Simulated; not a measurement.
The cost of calculations on CH6GeN

CH6GeN (SMILES N[CH][GeH3]) has 9 atoms, and is taken here as neutral and with spin multiplicity 2. A run at the r²SCAN-D4/def2-SVP level (90 basis functions) finished in 4.5 s, on 2 threads of an Arm Neoverse N1. Every run below took under ten seconds.

Neighbour distances include: Ge–C 1.91 Å, C–N 1.39 Å, Ge–H 1.49 to 1.51 Å, N–H 1.01 Å. Single points, computed with an electronic-structure code. Settings: unrestricted. Hardware for each run: 2 threads of an Arm Neoverse N1.

Method     Basis                    Energy (hartree)  Wall time  Notes
r²SCAN-D4  def2-SVP (90 functions)  −2173.00623       4.5 s      no search from other starts
HF         STO-3G (34 functions)    −2146.34445       0.28 s

No cost ratio is given, since the runs differ in settings.

The r²SCAN-D4/def2-SVP run was launched with:
    dft run input.yaml --threads 2 --pin off --max-ram 4350MiB --events-out events.jsonl --progress --plain --runs-dir runs

Each time is the wall time of a single run on a host shared with other jobs, which makes it rough. The program was a development build of December 2026, and later builds may differ in speed. Unless noted, its times include a search for a lower state from other starts. The results hold for the settings shown, and need not be converged.
